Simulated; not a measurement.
# C2H5ClGa: results and run times by method

C2H5ClGa (SMILES [CH2][Ga]([CH3])[Cl]) has 9 atoms, and is taken here as neutral and with spin multiplicity 2. A run at the CCSD(T)/def2-TZVPP level (222 basis functions) finished in 2.9 min, on 4 threads of an Intel Xeon 6975P-C (Granite Rapids). Every run below took under five minutes.

Neighbour distances: Ga–Cl 2.17 Å, Ga–C 1.93 to 1.95 Å, C–H 1.09 Å. Single points, computed with an electronic-structure code. Settings: unrestricted. Each run used 4 threads of an Intel Xeon 6975P-C (Granite Rapids).

| Method | Basis | Energy (hartree) | Correlation energy (hartree) | Dipole (D) | Wall time | Notes |
| --- | --- | --- | --- | --- | --- | --- |
| BLYP-D4 | def2-TZVPP (222 functions) | −2464.35766 | – | – | 1.7 s |  |
| revPBE-D4 | def2-TZVPP (222 functions) | −2464.09303 | – | – | 1.6 s |  |
| B97M-V | def2-TZVPP (222 functions) | −2463.83876 | – | – | 6.0 s |  |
| r²SCAN-D4 | def2-TZVPP (222 functions) | −2464.24079 | – | 2.78 | 3.4 s | also forces |
| CAM-B3LYP-D4 | def2-TZVPP (222 functions) | −2464.41623 | – | – | 3.2 s |  |
| HSE06-D4 | def2-TZVPP (222 functions) | −2463.81408 | – | – | 2.9 s |  |
| PBE0-D4 | def2-TZVPP (222 functions) | −2463.82778 | – | – | 2.5 s |  |
| PBE-QIDH | def2-TZVPP (222 functions) | −2463.39183 | – | – | 3.9 s | 16 frozen orbitals |
| MP2 | def2-QZVPP (423 functions) | −2462.54617 | −1.02126 | – | 15 s | 16 frozen orbitals |
| RPA@PBE | def2-TZVPP (222 functions) | −2462.62427 | −1.21505 | – | 4.4 s | 16 frozen orbitals |
| CCSD(T) | def2-TZVPP (222 functions) | −2462.27340 | −0.80485 | – | 2.9 min | 16 frozen orbitals |

No ratio to BLYP-D4/def2-TZVPP is drawn for the higher levels, because of different settings or searches for a lower state.

The CCSD(T)/def2-TZVPP run was launched with `dft run in.yaml --threads 4 --pin off --events-out ev --progress --plain --max-ram 10444MiB`.

Times are wall-clock times, each measured once on a shared host, where other jobs can slow it. The program was a development build of December 2026, and later builds may differ in speed. Unless noted, its times include a search for a lower state from other starts. Results belong to these settings; their convergence is not shown here.
